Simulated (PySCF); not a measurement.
# The cost of calculations on RaH3O3

RaH3O3 has 7 atoms, and is taken here with a charge of −1 and with spin multiplicity 1. A run at the TPSS level (97 basis functions) needed 6.3 s in PySCF, on 2 threads of an Arm Neoverse V1, building on an earlier run. Every run below took under ten seconds.

Neighbour distances: Ra–O 2.47 Å, O–H 0.96 Å. Single points with forces, computed with PySCF 2.14.0. Settings: Ra CRENBL with ECP78, O def2-SVP, H def2-SVP (97 functions); density fitting; started from an earlier run. Each one ran with 2 threads of an Arm Neoverse V1.

| Method | Energy (hartree) | HOMO–LUMO gap (eV) | Wall time |
| --- | --- | --- | --- |
| BLYP | −251.42409 | 2.36 | 3.9 s |
| TPSS | −251.52328 | 2.64 | 6.3 s |

No ratio is drawn from the two times, because of a start from an earlier run. The highest filled level lies above zero in at least one run, where the extra charge is then held only by the finite basis.

The TPSS run was launched with `OMP_NUM_THREADS=2 python run.py`.

Times are wall-clock times, each measured once on a shared host, where other jobs can slow it. The results hold for the settings shown, and need not be converged.
